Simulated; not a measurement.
# What PBE and PBE0 cost for Al3H9

Al3H9 has 12 atoms, and is taken here with a charge of +1 and with spin multiplicity 2. A run at the PBE0-D4/def2-TZVP level (165 basis functions) needed 3.1 s, on 4 threads of an Arm Neoverse V2, building on an earlier run. Every run below took under ten seconds.

Neighbour distances: Al–Al 2.61 Å, Al–H 1.56 to 1.87 Å. Single points, run with an electronic-structure code. Settings: def2-TZVP (165 functions); unrestricted; no search from other starts; started from an earlier run. Each run used 4 threads of an Arm Neoverse V2.

| Method | Energy (hartree) | Wall time |
| --- | --- | --- |
| PBE-D4 | −731.93490 | 2.3 s |
| PBE0-D4 | −732.01188 | 3.1 s |

No cost ratio is given, because of a start from an earlier run.

The PBE0-D4 run was launched with `dft run in.yaml --threads 4 --pin off --events-out ev --progress --plain --max-ram 3916MiB`.

Times are wall-clock times, each measured once on a host shared with other jobs, which makes it rough. The program was a development build of December 2026, and later builds may differ in speed. The results hold for the settings shown, and need not be converged.
